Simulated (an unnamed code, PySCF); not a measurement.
# C4H10SSi: results and run times by method

C4H10SSi (SMILES C=CCCS[SiH3]) has 16 atoms, and is taken here as neutral and with spin multiplicity 1.

Neighbour distances include: Si–S 2.14 Å, C–S 1.83 Å, C–C 1.32 to 1.52 Å, Si–H 1.45 to 1.46 Å. Single points, computed with the unnamed code. Hardware for each run: 4 threads of an Arm Neoverse V2.
- r²SCAN-D4 (def2-SVP, 142 functions; no search from other starts): 1.8 s; energy −845.62890 hartree
- HF (STO-3G, 48 functions): 0.18 s; energy −834.20669 hartree

No ratio is drawn from the two times, since the runs differ in settings.

Neighbour distances include: Si–S 2.14 Å, C–S 1.83 Å, C–C 1.32 to 1.52 Å, Si–H 1.45 to 1.46 Å. NMR calculation, run with PySCF 2.14.0 (with in-house routines). Settings: pcSseg-1 (166 functions); density fitting; LC-ωPBE. Result: mean C shielding 106.4 ppm, mean H shielding 27.81 ppm, HOMO–LUMO gap 11.91 eV.

The r²SCAN-D4/def2-SVP run was launched with `dft run input.yaml --threads 4 --pin off --max-ram 7830MiB --events-out events.jsonl --progress --plain --runs-dir runs`.

Times are wall-clock times, each measured once on a host shared with other jobs, which makes it rough. The times of the unnamed code are those of a development build of December 2026. Unless noted, its times include a search for a lower state from other starts. The results hold for the settings shown, and need not be converged.
